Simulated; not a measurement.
# The cost of calculations on C2Si2

C2Si2 has 4 atoms, and is taken here as neutral and with spin multiplicity 3, which need not be its ground state. A run at the CCSD(T)/def2-TZVPP level (146 basis functions) took 7.5 s, on 4 threads of an Arm Neoverse V2, building on an earlier run.

Neighbour distances: Si–C 1.82 to 2.09 Å, C–C 1.36 Å. Single points, run with an electronic-structure code. Settings: unrestricted; no search from other starts; started from an earlier run. Hardware for each run: 4 threads of an Arm Neoverse V2.

| Method | Basis | Energy (hartree) | Correlation energy (hartree) | Wall time | Notes |
| --- | --- | --- | --- | --- | --- |
| LDA | def2-TZVP (136 functions) | −652.01974 | – | 0.60 s |  |
| PBE-D4 | def2-TZVP (136 functions) | −654.64356 | – | 1.1 s |  |
| r²SCAN-D4 | def2-TZVP (136 functions) | −654.92226 | – | 2.7 s |  |
| B3LYP-D4 | def2-TZVP (136 functions) | −655.06246 | – | 1.4 s |  |
| PBE0-D4 | def2-TZVP (136 functions) | −654.68471 | – | 1.4 s |  |
| ωB97M-V | def2-TZVP (136 functions) | −654.96238 | – | 4.2 s |  |
| PBE-QIDH | def2-TZVP (136 functions) | −654.47711 | – | 2.6 s | 12 frozen orbitals |
| MP2 | def2-TZVP (136 functions) | −653.88430 | −0.46070 | 0.95 s | 12 frozen orbitals |
| RPA@PBE | def2-TZVP (136 functions) | −654.16990 | −0.79288 | 1.6 s | 12 frozen orbitals |
| CCSD(T) | def2-TZVPP (146 functions) | −653.94814 | −0.52436 | 7.5 s | 12 frozen orbitals |

No ratio to PBE-D4/def2-TZVP is drawn for the higher levels, because of different settings or a start from an earlier run.

The CCSD(T)/def2-TZVPP run was launched with `dft run in.yaml --threads 4 --pin off --events-out ev --progress --plain --max-ram 3916MiB`.

Each time is the wall time of a single run on a shared host, where other jobs can slow it. The program was a development build of December 2026, and later builds may differ in speed. Results belong to these settings; their convergence is not shown here.
